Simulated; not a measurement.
# C2H4BFSe at 2 levels of theory: results, times and hardware

C2H4BFSe has 9 atoms, and is taken here with a charge of −1 and with spin multiplicity 2. A run at the PBE-QIDH/aug-cc-pVDZ level (164 basis functions) took 37 s, on 4 threads of an Arm Neoverse V1. Every run below took under a minute.

Neighbour distances include: C–Se 1.90 Å, B–F 1.32 Å, C–C 1.34 Å, B–C 1.54 Å. Single points, run with an electronic-structure code. Settings: unrestricted. Each run used 4 threads of an Arm Neoverse V1.

| Method | Basis | Energy (hartree) | Wall time | Notes |
| --- | --- | --- | --- | --- |
| BHLYP-D3(BJ) | def2-mTZVP (124 functions) | −2604.85081 | 3.1 s |  |
| PBE-QIDH | aug-cc-pVDZ (164 functions) | −2603.94378 | 37 s | 13 frozen orbitals; also forces |

No cost ratio is given, since the runs differ in settings.

The PBE-QIDH/aug-cc-pVDZ run was launched with `dft run in.yaml --threads 4 --pin off --events-out ev --progress --plain --max-ram 10444MiB`.

Each time is the wall time of a single run on a host shared with other jobs, which makes it rough. The times of the program are those of a development build of December 2026. Unless noted, its times include a search for a lower state from other starts. Results belong to these settings; their convergence is not shown here.
